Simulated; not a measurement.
The cost of calculations on C2H6BBrSi

C2H6BBrSi (SMILES C[SiH]1BC1Br) has 11 atoms, and is taken here as neutral and with spin multiplicity 1. A run at the CCSD(T)/def2-TZVPP level (267 basis functions) needed 93 s, on 4 threads of an AMD EPYC 9R45 (Zen 5). Every run below took under five minutes.

Neighbour distances include: C–Br 1.92 Å, Si–C 1.86 to 2.07 Å, B–Si 1.91 Å, B–C 1.47 Å. Single points, computed with an electronic-structure code. Each run used 4 threads of an AMD EPYC 9R45 (Zen 5).

Method     Basis                       Energy (hartree)  Correlation energy (hartree)  HOMO–LUMO gap (eV)  Dipole (D)  Wall time  Notes
PBE-D4     def2-TZVPP (267 functions)  −2967.63056       –                             3.19                3.25        1.4 s      also forces
r²SCAN-D4  def2-TZVPP (267 functions)  −2968.20385       –                             3.57                3.39        2.2 s      also forces
B3LYP-D4   def2-TZVPP (267 functions)  −2968.38105       –                             4.69                3.36        2.7 s      also forces
PBE0-D4    def2-TZVPP (267 functions)  −2967.76317       –                             5.07                –           1.6 s
ωB97X-V    def2-TZVPP (267 functions)  −2967.99608       –                             9.34                –           3.9 s
B2PLYP     def2-TZVPP (267 functions)  −2967.69919       –                             –                   –           3.0 s      17 frozen orbitals
MP2        def2-QZVPP (510 functions)  −2966.49602       −1.19713                      –                   –           13 s       17 frozen orbitals
CCSD(T)    def2-TZVPP (267 functions)  −2966.16171       −0.92566                      –                   –           93 s       17 frozen orbitals

With matching settings and hardware, r²SCAN-D4/def2-TZVPP took about 1.6 times as long as PBE-D4/def2-TZVPP, and B3LYP-D4/def2-TZVPP about 2.0 times. No ratio to PBE-D4/def2-TZVPP is drawn for the other higher levels, since the runs differ in settings.

The CCSD(T)/def2-TZVPP run was launched with:
    dft run in.yaml --threads 4 --pin off --events-out ev --progress --plain --max-ram 10444MiB

Times are wall-clock times, each measured once on a host shared with other jobs, which makes it rough. The times of the program are those of a development build of December 2026. Unless noted, its times include a search for a lower state from other starts. The results hold for the settings shown, and need not be converged.
